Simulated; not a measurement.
# The cost of calculations on NaAs

NaAs has 2 atoms, and is taken here with a charge of +1 and with spin multiplicity 2. A run at the CCSD(T)/def2-QZVPP level (147 basis functions) took 99 s, on 1 thread of an Arm Neoverse V2. Every run below took under five minutes.

Neighbour distances: Na–As 2.72 Å. Single points, run with an electronic-structure code.

| Method | Basis | Energy (hartree) | Correlation energy (hartree) | Wall time | Hardware | Notes |
| --- | --- | --- | --- | --- | --- | --- |
| PBE | cc-pVDZ (45 functions) | −2397.39129 | – | 13 s | 1 thread, Arm Neoverse V1 | unrestricted |
| r²SCAN | cc-pVDZ (45 functions) | −2397.81029 | – | 31 s | 1 thread, Arm Neoverse V1 | unrestricted |
| HF | cc-pVDZ (45 functions) | −2395.80833 | – | 2.1 s | 1 thread, Arm Neoverse V1 | unrestricted |
| B3LYP | cc-pVDZ (45 functions) | −2397.90315 | – | 13 s | 1 thread, Arm Neoverse V1 | unrestricted |
| HSE06 | cc-pVDZ (45 functions) | −2397.47306 | – | 16 s | 1 thread, Arm Neoverse V1 | unrestricted |
| ωB97M-V | cc-pVDZ (45 functions) | −2397.71513 | – | 34 s | 1 thread, Arm Neoverse V1 | unrestricted |
| B2PLYP | cc-pVDZ (45 functions) | −2397.31721 | – | 8.5 s | 1 thread, Arm Neoverse V1 | 19 frozen orbitals; unrestricted |
| MP2 | pcseg-2 (62 functions) | −2395.99419 | −0.14395 | 6.5 s | 1 thread, Arm Neoverse V1 | 10 frozen orbitals; unrestricted; also forces |
| RPA@PBE | cc-pVDZ (45 functions) | −2395.91408 | −0.12181 | 20 s | 1 thread, Arm Neoverse V1 | 19 frozen orbitals; unrestricted |
| CCSD(T) | cc-pVDZ (45 functions) | −2395.85882 | −0.08751 | 5.5 s | 1 thread, Arm Neoverse V1 | 19 frozen orbitals; restricted open-shell |
| CCSD(T) | def2-QZVPP (147 functions) | −2395.96859 | −0.11680 | 99 s | 1 thread, Arm Neoverse V2 | 19 frozen orbitals; restricted open-shell |
| CCSDT(Q) | cc-pVDZ (45 functions) | −2395.86013 | −0.08883 | 9.5 s | 1 thread, Arm Neoverse V1 | 19 frozen orbitals; restricted open-shell |
| full CI | cc-pVDZ (45 functions) | −2395.86017 | – | 5.5 s | 1 thread, Arm Neoverse V1 | 19 frozen orbitals; restricted open-shell |

No ratio to PBE/cc-pVDZ is drawn for the higher levels, because of different hardware or settings or searches for a lower state. ⟨S²⟩ of the unrestricted determinant reaches 1.75, against 0.75 for a pure spin state. CCSDT(Q)/cc-pVDZ lies 1.31 millihartree below CCSD(T)/cc-pVDZ.

Another geometry was used too. Neighbour distances: Na–As 3.10 Å. The geometry need not be a minimum. Single points, run with an electronic-structure code. Settings: cc-pVTZ (77 functions). Each one ran with 1 thread of an Arm Neoverse N1.

| Method | Energy (hartree) | Wall time | Notes |
| --- | --- | --- | --- |
| PBE | −2397.47269 | 51 s | unrestricted |
| SC-NEVPT2(3,3) | −2395.94107 | 17 s | frozen core; restricted open-shell |

No ratio is drawn from the two times, since the runs differ in settings. ⟨S²⟩ of the unrestricted determinant reaches 1.67, against 0.75 for a pure spin state.

The CCSD(T)/def2-QZVPP run was launched with `dft run in.yaml --threads 1 --pin off --events-out ev --progress --plain --max-ram 2393MiB`.

Each time is the wall time of a single run on a shared host, where other jobs can slow it. The times of the program are those of a development build of December 2026. Unless noted, its times include a search for a lower state from other starts. The results hold for the settings shown, and need not be converged.
